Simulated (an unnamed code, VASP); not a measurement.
# What r²SCAN cost for BaP2N4

The system is a crystal of composition BaP2N4. A relaxation of cell and atoms at the r²SCAN+rVV10 level (7 atoms, 6×6×6 k mesh) needed 63 min in VASP, with 1 MPI rank on an AMD EPYC (Zen 5).

Starting cell: 7 atoms, space group I422, edges of 5.294 Å, angles of 100.8°, 100.8° and 128.8°, 14.89 Å³ per atom. Relaxation of cell and atoms, run with VASP 6.6.1. Settings: plane waves to 660 eV with PAW (Ba_sv, N, P); a 6×6×6 k mesh; no spin polarisation. r²SCAN+rVV10 took 63 min with 1 MPI rank on an AMD EPYC (Zen 5). Result: relaxed volume 15.07 Å³/atom, gap 3.44 eV.

The time of r²SCAN+rVV10 includes a first relaxation with PBE, which took 8.4 min.

Starting cell: 7 atoms, space group P1, edges of 5.292, 5.274 and 5.284 Å, angles of 99.8°, 101° and 128.9°, 14.88 Å³ per atom. Relaxation of cell and atoms, computed with the unnamed code. Further output: fields on a grid. Settings: plane waves to 420 eV with PAW; a 4×4×4 k mesh; no spin polarisation. PBEsol result: relaxed volume 14.89 Å³/atom, gap 3.37 eV.

Each step of the r²SCAN+rVV10 run was launched with `mpirun -np 1 vasp_std > vasp.out`.

Times are wall-clock times, each measured once on a host shared with other jobs, which makes it rough. Gaps are read on the k mesh, which can miss the band edges. The results hold for the settings shown, and need not be converged.
